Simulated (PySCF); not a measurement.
# NdN4H8: results and run times by method

NdN4H8 has 13 atoms, and is taken here with a charge of −1 and with spin multiplicity 1. A run at the PBE0 level (129 basis functions) took 9.1 s in PySCF, on 2 threads of an Arm Neoverse V1, building on an earlier run. Every run below took under a minute.

Neighbour distances: Nd–N 2.33 Å, N–H 1.02 Å. Single points with forces, computed with PySCF 2.14.0. Settings: Nd lcecp-1-SVP with ECP49, N def2-SVP, H def2-SVP (129 functions); density fitting; 3 f electrons in the core, outside the multiplicity; started from an earlier run. Each one ran with 2 threads of an Arm Neoverse V1.

| Method | Energy (hartree) | HOMO–LUMO gap (eV) | Wall time |
| --- | --- | --- | --- |
| BP86 | −257.78555 | 3.06 | 9.7 s |
| TPSS | −257.74506 | 3.10 | 15 s |
| HF | −255.87203 | 9.89 | 4.7 s |
| PBE0 | −257.44343 | 4.79 | 9.1 s |

No ratio to BP86 is drawn for TPSS or PBE0, because of a start from an earlier run. The highest filled level lies above zero in at least one run, where the extra charge is then held only by the finite basis.

The PBE0 run was launched with `OMP_NUM_THREADS=2 python run.py`.

Each time is the wall time of a single run on a shared host, where other jobs can slow it. The results hold for the settings shown, and need not be converged.
